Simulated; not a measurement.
# What HF and r²SCAN cost for C3H4F3

C3H4F3 (SMILES C[CH+]C(F)(F)F) has 10 atoms, and is taken here with a charge of +1 and with spin multiplicity 1. A run at the r²SCAN-D4/def2-SVP level (104 basis functions) needed 1.6 s, on 2 threads of an Intel Xeon Platinum 8488C (Sapphire Rapids). Every run below took under ten seconds.

Neighbour distances: C–F 1.32 to 1.33 Å, C–C 1.38 to 1.53 Å, C–H 1.09 to 1.12 Å. Single points, computed with an electronic-structure code. Each one ran with 2 threads of an Intel Xeon Platinum 8488C (Sapphire Rapids).
- r²SCAN-D4 (def2-SVP, 104 functions; no search from other starts): 1.6 s; energy −415.36961 hartree, HOMO–LUMO gap 3.89 eV
- HF (STO-3G, 34 functions): 0.18 s; energy −408.33601 hartree

No ratio is drawn from the two times, since the runs differ in settings.

The r²SCAN-D4/def2-SVP run was launched with `dft run input.yaml --threads 2 --pin off --max-ram 4350MiB --events-out events.jsonl --progress --plain --runs-dir runs`.

Times are wall-clock times, each measured once on a host shared with other jobs, which makes it rough. The times of the program are those of a development build of December 2026. Unless noted, its times include a search for a lower state from other starts. The results hold for the settings shown, and need not be converged.
